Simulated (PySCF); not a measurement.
# How long does PBE0 take for C4H9S?

C4H9S (SMILES C[CH]SCC) has 14 atoms, and is taken here as neutral and with spin multiplicity 2. A run at the PBE0-D3(BJ)/def2-TZVP level (215 basis functions) finished in 24 s in PySCF, on 1 thread of an Arm Neoverse V1. Every run below took under a minute.

Neighbour distances: C–S 1.73 to 1.82 Å, C–C 1.49 to 1.52 Å, C–H 1.09 to 1.11 Å. Single points, computed with PySCF 2.14.0 (with in-house routines). Settings: def2-TZVP (215 functions); unrestricted; density fitting. Each run used 1 thread of an Arm Neoverse V1.
- OPBE: 31 s; energy −555.96541 hartree, dipole 1.48 D
- PBE0-D3(BJ): 24 s; energy −555.72852 hartree, dipole 1.50 D

At the same numerical settings on the same kind of machine, PBE0-D3(BJ) took about 0.76 times as long as OPBE. A ratio under one can come from fewer iterations or a quieter host.

Each time is the wall time of a single run on a host shared with other jobs, which makes it rough. The results hold for the settings shown, and need not be converged.
